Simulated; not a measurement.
# How long does r²SCAN take for C2H6BNO2?

C2H6BNO2 (SMILES CC#N.OBO) has 12 atoms, and is taken here as neutral and with spin multiplicity 1. A run at the r²SCAN-D4/def2-SVP level (114 basis functions) took 2.6 s, on 2 threads of an Intel Xeon at 2.7 GHz. Every run below took under ten seconds.

Neighbour distances include: C–N 1.14 Å, B–O 1.33 to 1.37 Å, C–C 1.43 Å, O–H 0.96 to 0.97 Å. No bond of normal length joins C2H3N and BH3O2, which come within 1.93 Å. Single points, run with an electronic-structure code. Hardware for each run: 2 threads of an Intel Xeon at 2.7 GHz.

| Method | Basis | Energy (hartree) | Wall time | Notes |
| --- | --- | --- | --- | --- |
| r²SCAN-D4 | def2-SVP (114 functions) | −309.55463 | 2.6 s | no search from other starts |
| HF | STO-3G (36 functions) | −304.16217 | 0.37 s |  |

No cost ratio is given, since the runs differ in settings.

The r²SCAN-D4/def2-SVP run was launched with `dft run input.yaml --threads 2 --pin off --max-ram 4350MiB --events-out events.jsonl --progress --plain --runs-dir runs`.

Times are wall-clock times, each measured once on a host shared with other jobs, which makes it rough. The times of the program are those of a development build of December 2026. Unless noted, its times include a search for a lower state from other starts. Results belong to these settings; their convergence is not shown here.
